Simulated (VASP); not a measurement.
# Timings for Ba2Zr2AsO4: PBEsol and r²SCAN

The system is a supercell of composition Ba2Zr2AsO4 with a charge of +2 per cell. A run at the r²SCAN level (9 atoms, 2×2×2 shifted k mesh) finished in 4.5 min in VASP, with 1 MPI rank on an Intel Xeon Platinum 8259CL (Cascade Lake).

Cell: 9 atoms, edges of 8.362, 4.181 and 4.181 Å, angles of 90°, 16.24 Å³ per atom. Single points with forces, stress and populations, run with VASP 6.6.1. Settings: plane waves to 520 eV with PAW (As, Ba_sv, O, Zr_sv); a 2×2×2 shifted k mesh; spin-polarised.

| Method | Largest force (eV/Å) | Net moment (μB) | Wall time | Hardware | Notes |
| --- | --- | --- | --- | --- | --- |
| PBEsol | 22.625 | 0.99 | 98 s | 1 MPI rank, Intel Xeon Platinum 8488C (Sapphire Rapids) | also fields on a grid |
| r²SCAN | 23.106 | 1.00 | 4.5 min | 1 MPI rank, Intel Xeon Platinum 8259CL (Cascade Lake) |  |

No cost ratio is given, since the runs differ in hardware and settings. The forces show that the atoms are well away from equilibrium. The time of r²SCAN includes a first step with PBE, which took 71 s.

Each step of the r²SCAN run was launched with `mpirun -np 1 vasp_std > vasp.out`.

Each time is the wall time of a single run on a host shared with other jobs, which makes it rough. The 2×2×2 mesh is coarse, and a denser one would cost more. Results belong to these settings; their convergence is not shown here.
